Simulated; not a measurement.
# C5H3NO: results and run times by method

C5H3NO (SMILES C#Cc1cnco1) has 10 atoms, and is taken here as neutral and with spin multiplicity 1. A run at the CCSD(T)/def2-SVP level (113 basis functions) needed 14 s, on 2 threads of an Intel Xeon at 2.7 GHz.

Neighbour distances: C–O 1.35 to 1.38 Å, C–N 1.30 to 1.38 Å, C–C 1.21 to 1.41 Å, C–H 1.07 to 1.09 Å. Single points, run with an electronic-structure code. Each one ran with 2 threads of an Intel Xeon at 2.7 GHz.

| Method | Basis | Energy (hartree) | Correlation energy (hartree) | Wall time | Notes |
| --- | --- | --- | --- | --- | --- |
| MP2 | def2-TZVPP (259 functions) | −321.61640 | −1.19047 | 9.3 s | 7 frozen orbitals |
| CCSD(T) | def2-SVP (113 functions) | −321.09995 | −1.04188 | 14 s | 7 frozen orbitals |

No ratio is drawn from the two times, since the runs differ in settings.

Another geometry was used too. Neighbour distances: C–O 1.33 to 1.36 Å, C–N 1.29 to 1.36 Å, C–C 1.20 to 1.40 Å, C–H 1.05 to 1.07 Å. Single point, computed with an electronic-structure code. Settings: def2-SVP (113 functions); no search from other starts. r²SCAN-D4 took 1.7 s on 2 threads of an Intel Xeon at 2.7 GHz. Result: energy −321.80003 hartree.

The CCSD(T)/def2-SVP run was launched with `dft run input.yaml --threads 2 --pin off --max-ram 4350MiB --events-out events.jsonl --progress --plain --runs-dir runs`.

Each time is the wall time of a single run on a host shared with other jobs, which makes it rough. The times of the program are those of a development build of December 2026. Unless noted, its times include a search for a lower state from other starts. The results hold for the settings shown, and need not be converged.
